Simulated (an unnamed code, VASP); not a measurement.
# In7Al3Sb3As7 at 3 levels of theory: results, times and hardware

The system is an interface cell of composition In7Al3Sb3As7. A run at the HSE06 level (20 atoms, 4×3×1 k mesh) took 16 s in the unnamed code, on one NVIDIA GB200 GPU and 8 threads of an Arm Neoverse V2.

Cell: 20 atoms, edges of 4.304, 6.087 and 21.656 Å, angles of 90°. Single points with forces, populations and analysis of states, computed with the unnamed code. Settings: a 4×3×1 k mesh; no spin polarisation. Hardware for each run: one NVIDIA GB200 GPU and 8 threads of an Arm Neoverse V2.

| Method | Basis | Gap (eV) | Largest force (eV/Å) | Wall time |
| --- | --- | --- | --- | --- |
| r²SCAN | PAW, 500 eV | 0.40 | 0.082 | 2.6 s |
| HSE06 | PAW, 420 eV | 0.68 | 0.082 | 16 s |

No ratio is drawn from the two times, since the runs differ in settings.

The cell is the same as above. Single points with forces and stress, run with VASP 6.6.1. Settings: no spin polarisation. Each run used 1 MPI rank on an AMD EPYC (Zen 5).

| Method | Basis | k mesh | Gap (eV) | Largest force (eV/Å) | Notes |
| --- | --- | --- | --- | --- | --- |
| PBEsol | PAW (Al, As, In_d, Sb), 400 eV | 6×4×1 | 0.04 | 0.026 |  |
| r²SCAN | PAW (Al, As, In_d, Sb), 440 eV | 4×3×1 | 0.39 | 0.078 | also fields on a grid |

The HSE06 run was launched with `dft run in.yaml --threads 8 --pin off --max-ram 118750MiB --runs-dir r --events-out ev --progress --plain --backend cuda --devices 0, --max-vram 170GiB`.

Each time is the wall time of a single run on a host shared with other jobs, which makes it rough. Other jobs may have used the GPU too. The unnamed code was a development build of December 2026, and later builds may differ in speed. Gaps lie between the cell's highest filled and lowest empty level on the k mesh. Results belong to these settings; their convergence is not shown here.
